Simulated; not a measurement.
# CHSeSi2: results and run times by method

CHSeSi2 (SMILES C1=[Si]2[Se+]=[Si]12) has 5 atoms, and is taken here with a charge of +1 and with spin multiplicity 1. A run at the CCSD(T)/def2-TZVP level (159 basis functions) took 33 s, on 2 threads of an Arm Neoverse V2.

Neighbour distances: Si–Se 2.32 Å, Si–Si 2.55 Å, Si–C 1.80 Å, C–H 1.10 Å. Single points, computed with an electronic-structure code. Each run used 2 threads of an Arm Neoverse V2.
- PBE0 (def2-TZVPD, 189 functions; also forces): 6.6 s; energy −3018.38757 hartree, HOMO–LUMO gap 2.66 eV
- CCSD(T) (def2-TZVP, 159 functions; 20 frozen orbitals): 33 s; energy −3016.54280 hartree, correlation energy −0.67953 hartree

No ratio is drawn from the two times, since the runs differ in settings.

The CCSD(T)/def2-TZVP run was launched with `dft run input.yaml --threads 2 --pin off --max-ram 4350MiB --events-out events.jsonl --progress --plain --runs-dir runs`.

Each time is the wall time of a single run on a host shared with other jobs, which makes it rough. The program was a development build of December 2026, and later builds may differ in speed. Unless noted, its times include a search for a lower state from other starts. Results belong to these settings; their convergence is not shown here.
